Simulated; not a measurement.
# Timings for BiAsTe3: PBE, HSE06 and more

The system is a crystal of composition BiAsTe3. A run at the HSE06 level (5 atoms, 4×4×4 k mesh) needed 3.2 min, on 4 threads of an Arm Neoverse V2. Every run below took under five minutes.

Cell: 5 atoms, space group R3m, edges of 10.483 Å, angles of 23.2°, 31.40 Å³ per atom. Single points with forces, stress and bands on a path, computed with an electronic-structure code. Settings: no spin polarisation. Each run used 4 threads of an Arm Neoverse V2.

| Method | Basis | k mesh | Gap (eV) | Pressure (GPa) | Largest force (eV/Å) | Wall time | Notes |
| --- | --- | --- | --- | --- | --- | --- | --- |
| PBE | PAW, 420 eV | 8×8×8 | 0.39 | 1.6 | 0.188 | 25 s | also fields on a grid |
| r²SCAN | PAW, 500 eV | 8×8×8 | 0.56 | 0.9 | 0.055 | 28 s |  |
| HSE06 | PAW, 420 eV | 4×4×4 | 0.72 | −0.4 | 0.230 | 3.2 min |  |
| PBE0 | PAW, 420 eV | 4×4×4 | 1.24 | −0.4 | 0.274 | 3.4 min |  |

No ratio to PBE is drawn for r²SCAN, HSE06 or PBE0, since the runs differ in settings.

Starting cell: 5 atoms, space group R3m, edges of 10.095 Å, angles of 24.1°, 30.11 Å³ per atom. Relaxation of cell and atoms, computed with an electronic-structure code. Settings: plane waves to 500 eV with PAW; a 6×6×6 k mesh; no spin polarisation. r²SCAN+rVV10 took 2.4 min on 4 threads of an Arm Neoverse V2. Result: relaxed volume 31.40 Å³/atom, gap 0.55 eV.

The HSE06 run was launched with `dft run input.yaml --threads 4 --pin off --max-ram 6451MiB --backend cpu --events-out ev --progress --plain --runs-dir out`.

Times are wall-clock times, each measured once on a host shared with other jobs, which makes it rough. The times of the program are those of a development build of December 2026. Gaps are read on the k mesh, which can miss the band edges. Results belong to these settings; their convergence is not shown here.
